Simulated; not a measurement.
Timings for C6H7PS: r²SCAN, CCSD(T) and more

C6H7PS (SMILES Cc1ccpcc1S) has 15 atoms, and is taken here as neutral and with spin multiplicity 1. A run at the CCSD(T)/def2-SVP level (155 basis functions) took 33 s, on 2 threads of an Intel Xeon Gold 6455B (Sapphire Rapids). Every run below took under a minute.

Neighbour distances include: C–S 1.80 Å, C–P 1.74 Å, C–C 1.39 to 1.51 Å, S–H 1.35 Å. Single points, computed with an electronic-structure code. Hardware for each run: 2 threads of an Intel Xeon Gold 6455B (Sapphire Rapids).

Method   Basis                       Energy (hartree)  Correlation energy (hartree)  Wall time  Notes
MP2      def2-TZVPP (368 functions)  −970.92836        −1.29333                      17 s       16 frozen orbitals
CCSD(T)  def2-SVP (155 functions)    −970.28481        −1.15714                      33 s       16 frozen orbitals

No cost ratio is given, since the runs differ in settings.

Another geometry was used too. Neighbour distances include: C–S 1.78 Å, C–P 1.73 Å, C–C 1.38 to 1.50 Å, S–H 1.33 Å. Single point, computed with an electronic-structure code. Settings: def2-SVP (155 functions); no search from other starts. r²SCAN-D4 took 2.0 s on 2 threads of an Intel Xeon Gold 6455B (Sapphire Rapids). Result: energy −971.80030 hartree, HOMO–LUMO gap 3.71 eV.

The CCSD(T)/def2-SVP run was launched with:
    dft run input.yaml --threads 2 --pin off --max-ram 5220MiB --events-out events.jsonl --progress --plain --runs-dir runs

Times are wall-clock times, each measured once on a host shared with other jobs, which makes it rough. The program was a development build of December 2026, and later builds may differ in speed. Unless noted, its times include a search for a lower state from other starts. Results belong to these settings; their convergence is not shown here.
